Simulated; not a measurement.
# How long does CCSD(T) take for CH4AlNSe?

CH4AlNSe (SMILES [AlH2][N]=C[SeH]) has 8 atoms, and is taken here as neutral and with spin multiplicity 1. A run at the CCSD(T)/def2-TZVPP level (208 basis functions) needed 2.3 min, on 2 threads of an Arm Neoverse V2.

Neighbour distances include: C–Se 1.93 Å, Al–N 1.75 Å, C–N 1.23 Å, Se–H 1.47 Å. Single points, run with an electronic-structure code. Each one ran with 2 threads of an Arm Neoverse V2.

| Method | Basis | Energy (hartree) | Correlation energy (hartree) | HOMO–LUMO gap (eV) | Dipole (D) | Wall time | Notes |
| --- | --- | --- | --- | --- | --- | --- | --- |
| LDA | def2-TZVPP (208 functions) | −2733.98743 | – | 3.83 | – | 1.8 s |  |
| BLYP-D4 | def2-TZVPP (208 functions) | −2739.31255 | – | 3.93 | – | 3.1 s |  |
| B97M-V | def2-TZVPP (208 functions) | −2738.78782 | – | 4.44 | – | 15 s |  |
| r²SCAN-D4 | def2-TZVPP (208 functions) | −2739.19404 | – | 4.30 | 1.60 | 7.5 s | also forces |
| HSE06-D4 | def2-TZVPP (208 functions) | −2738.76704 | – | 5.17 | – | 5.5 s |  |
| PBE0-D4 | def2-TZVPP (208 functions) | −2738.77538 | – | 5.92 | – | 4.7 s |  |
| ωB97X-V | def2-TZVPP (208 functions) | −2738.99024 | – | 10.06 | – | 12 s |  |
| PBE-QIDH | def2-TZVPP (208 functions) | −2738.34717 | – | – | – | 8.5 s | 16 frozen orbitals |
| MP2 | def2-QZVPP (393 functions) | −2737.55144 | −1.04514 | – | – | 28 s | 16 frozen orbitals |
| RPA@PBE | def2-TZVPP (208 functions) | −2737.54359 | −1.15598 | – | – | 7.5 s | 16 frozen orbitals |
| CCSD(T) | def2-TZVPP (208 functions) | −2737.21913 | −0.77174 | – | – | 2.3 min | 16 frozen orbitals |

On like hardware and at like settings, PBE-QIDH/def2-TZVPP took about 4.9 times as long as LDA/def2-TZVPP, RPA@PBE/def2-TZVPP about 4.3 times and CCSD(T)/def2-TZVPP about 80 times. No ratio to LDA/def2-TZVPP is drawn for r²SCAN-D4/def2-TZVPP or MP2/def2-QZVPP, since the runs differ in settings.

The CCSD(T)/def2-TZVPP run was launched with `dft run in.yaml --threads 2 --pin off --events-out ev --progress --plain --max-ram 4352MiB`.

Each time is the wall time of a single run on a shared host, where other jobs can slow it. The program was a development build of December 2026, and later builds may differ in speed. Unless noted, its times include a search for a lower state from other starts. Results belong to these settings; their convergence is not shown here.
